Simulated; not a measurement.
How long does CCSD(T) take for Ca2O?

Ca2O has 3 atoms, and is taken here as neutral and with spin multiplicity 3, which need not be its ground state. A run at the CCSD(T)/def2-TZVPP level (103 basis functions) finished in 4.7 s, on 4 threads of an Arm Neoverse V2, building on an earlier run. Every run below took under ten seconds.

Neighbour distances: Ca–Ca 3.99 Å, Ca–O 2.00 Å. Single points, computed with an electronic-structure code. Settings: unrestricted. Each one ran with 4 threads of an Arm Neoverse V2.

Method     Basis                       Energy (hartree)  Correlation energy (hartree)  Wall time  Notes
PBE-D4     def2-TZVP (103 functions)   −1429.97160       –                             1.0 s      no search from other starts; started from an earlier run
revPBE-D4  def2-TZVP (103 functions)   −1430.26362       –                             1.1 s      no search from other starts; started from an earlier run
r²SCAN-D4  def2-TZVP (103 functions)   −1430.37723       –                             3.1 s      no search from other starts; started from an earlier run
HF         def2-TZVP (103 functions)   −1428.47878       –                             0.60 s     no search from other starts; started from an earlier run
B3LYP-D4   6-31G (63 functions)        −1430.41095       –                             1.1 s      no search from other starts
LC-ωPBE    def2-TZVP (103 functions)   −1430.11747       –                             1.5 s      no search from other starts; started from an earlier run
PBE0-D4    def2-TZVP (103 functions)   −1430.05046       –                             1.8 s      started from an earlier run
B2PLYP     def2-TZVP (103 functions)   −1430.13801       –                             1.6 s      11 frozen orbitals; no search from other starts; started from an earlier run
MP2        def2-TZVP (103 functions)   −1429.11614       −0.63736                      0.65 s     11 frozen orbitals; no search from other starts; started from an earlier run
RPA@PBE    def2-TZVP (103 functions)   −1429.42317       −0.99569                      1.5 s      11 frozen orbitals; no search from other starts; started from an earlier run
CCSD(T)    def2-TZVPP (103 functions)  −1429.15823       −0.67945                      4.7 s      11 frozen orbitals; no search from other starts; started from an earlier run

No ratio to PBE-D4/def2-TZVP is drawn for the higher levels, because of different settings or a start from an earlier run.

The CCSD(T)/def2-TZVPP run was launched with:
    dft run in.yaml --threads 4 --pin off --events-out ev --progress --plain --max-ram 3916MiB

Each time is the wall time of a single run on a host shared with other jobs, which makes it rough. The times of the program are those of a development build of December 2026. Unless noted, its times include a search for a lower state from other starts. Results belong to these settings; their convergence is not shown here.
